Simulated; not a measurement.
How long does HSE06 take for ZnAl15N15?

The system is a supercell of composition ZnAl15N15 with a charge of +2 per cell. A run at the HSE06 level (31 atoms, 1×1×1 shifted k mesh) finished in 22 s, on 8 threads of an AMD EPYC 7R43 (Zen 3), building on an earlier run. Every run below took under a minute.

Cell: 31 atoms, edges of 6.260, 6.260 and 10.035 Å, angles of 90°, 90° and 120°, 10.98 Å³ per atom. Single points with forces, computed with an electronic-structure code. Settings: a 1×1×1 shifted k mesh; no spin polarisation. Each run used 8 threads of an AMD EPYC 7R43 (Zen 3).

Method  Basis                         Gap (eV)  Largest force (eV/Å)  Wall time  Notes
PBE     PAW (an earlier set), 550 eV  2.10      0.023                 4.1 s
r²SCAN  PAW (an earlier set), 500 eV  2.40      0.190                 5.2 s
HSE06   PAW (an earlier set), 420 eV  3.17      0.278                 22 s       started from an earlier run; also populations and analysis of states

No ratio to PBE is drawn for r²SCAN or HSE06, since the runs differ in settings.

The HSE06 run was launched with:
    dft run input.yaml --threads 8 --pin off --max-ram 19783MiB --backend cpu --events-out ev --progress --plain --runs-dir out

Times are wall-clock times, each measured once on a shared host, where other jobs can slow it. The program was a development build of December 2026, and later builds may differ in speed. Gaps lie between the cell's highest filled and lowest empty level on the k mesh. The 1×1×1 mesh is coarse, and a denser one would cost more. Results belong to these settings; their convergence is not shown here.
